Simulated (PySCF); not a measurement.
# What KT3 and PBE0 cost for C5H3NS2

C5H3NS2 (SMILES N#CSc1cccs1) has 11 atoms, and is taken here as neutral and with spin multiplicity 1. An NMR calculation at the PBE0/pcSseg-2 level (344 basis functions) finished in 60 s in PySCF, on 1 thread of an Intel Xeon Platinum 8488C (Sapphire Rapids). Every run below took under five minutes.

Neighbour distances: C–S 1.68 to 1.76 Å, C–N 1.16 Å, C–C 1.36 to 1.42 Å, C–H 1.08 Å. NMR calculations, computed with PySCF 2.14.0 (with in-house routines). Settings: pcSseg-2 (344 functions); density fitting. Each one ran with 1 thread of an Intel Xeon Platinum 8488C (Sapphire Rapids).

| Method | Mean C shielding (ppm) | Mean H shielding (ppm) | HOMO–LUMO gap (eV) | Wall time | Notes |
| --- | --- | --- | --- | --- | --- |
| KT3 | 62.6 | 24.31 | 3.72 | 72 s |  |
| B97-2 | 55.0 | 24.21 | 5.44 | 56 s |  |
| PBE0 | 52.9 | 24.06 | 5.71 | 60 s | also field gradients |
| ωB97X-D | 50.9 | 24.16 | 9.17 | 75 s |  |

With matching settings and hardware, ωB97X-D took about as long as KT3. No ratio to KT3 is drawn for PBE0, since the runs differ in settings.

Times are wall-clock times, each measured once on a host shared with other jobs, which makes it rough. The results hold for the settings shown, and need not be converged.
